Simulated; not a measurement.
# The cost of calculations on C2H6FInO

C2H6FInO (SMILES C[O][In]([CH3])[F]) has 11 atoms, and is taken here as neutral and with spin multiplicity 3, which need not be its ground state. A run at the r²SCAN50/def2-SVPD level (166 basis functions) needed 49 s, on 4 threads of an Arm Neoverse V2. Every run below took under a minute.

Neighbour distances include: In–F 1.96 Å, In–O 1.97 Å, In–C 2.12 Å, C–O 1.41 Å. Single points with forces, run with an electronic-structure code. Settings: unrestricted; core potential. Hardware for each run: 4 threads of an Arm Neoverse V2.

| Method | Basis | Energy (hartree) | Dipole (D) | Wall time | Notes |
| --- | --- | --- | --- | --- | --- |
| revPBE | def2-TZVP (210 functions) | −444.96817 | 2.66 | 19 s | density fitting |
| r²SCAN50 | def2-SVPD (166 functions) | −444.50186 | 5.09 | 49 s |  |
| ωB97X | def2-SVPD (166 functions) | −444.65899 | 5.30 | 36 s |  |

No ratio to revPBE/def2-TZVP is drawn for r²SCAN50/def2-SVPD or ωB97X/def2-SVPD, since the runs differ in settings.

The r²SCAN50/def2-SVPD run was launched with `dft run in.yaml --threads 4 --pin off --events-out ev --progress --plain --max-ram 10444MiB`.

Times are wall-clock times, each measured once on a shared host, where other jobs can slow it. The program was a development build of December 2026, and later builds may differ in speed. Unless noted, its times include a search for a lower state from other starts. Results belong to these settings; their convergence is not shown here.
